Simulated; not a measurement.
# Timings for VH12O6: PBE, PBE0 and more

VH12O6 has 19 atoms, and is taken here with a charge of +1 and with spin multiplicity 5, which need not be its ground state. A run at the PBE0-D4/def2-TZVP level (303 basis functions) took 11 s, on 4 threads of an Intel Xeon 6975P-C (Granite Rapids). Every run below took under a minute.

Neighbour distances: V–O 2.13 Å, O–H 0.98 Å. Single points, run with an electronic-structure code. Settings: def2-TZVP (303 functions); unrestricted; no search from other starts. Each run used 4 threads of an Intel Xeon 6975P-C (Granite Rapids).

| Method | Energy (hartree) | Wall time | Notes |
| --- | --- | --- | --- |
| PBE-D4 | −1401.91982 | 4.3 s | started from an earlier run |
| r²SCAN-D4 | −1402.38471 | 8.0 s | started from an earlier run |
| PBE0-D4 | −1401.94592 | 11 s |  |

No ratio to PBE-D4 is drawn for r²SCAN-D4 or PBE0-D4, because of different settings or a start from an earlier run.

The PBE0-D4 run was launched with `dft run in.yaml --threads 4 --pin off --events-out ev --progress --plain --max-ram 9574MiB`.

Each time is the wall time of a single run on a host shared with other jobs, which makes it rough. The times of the program are those of a development build of December 2026. The results hold for the settings shown, and need not be converged.
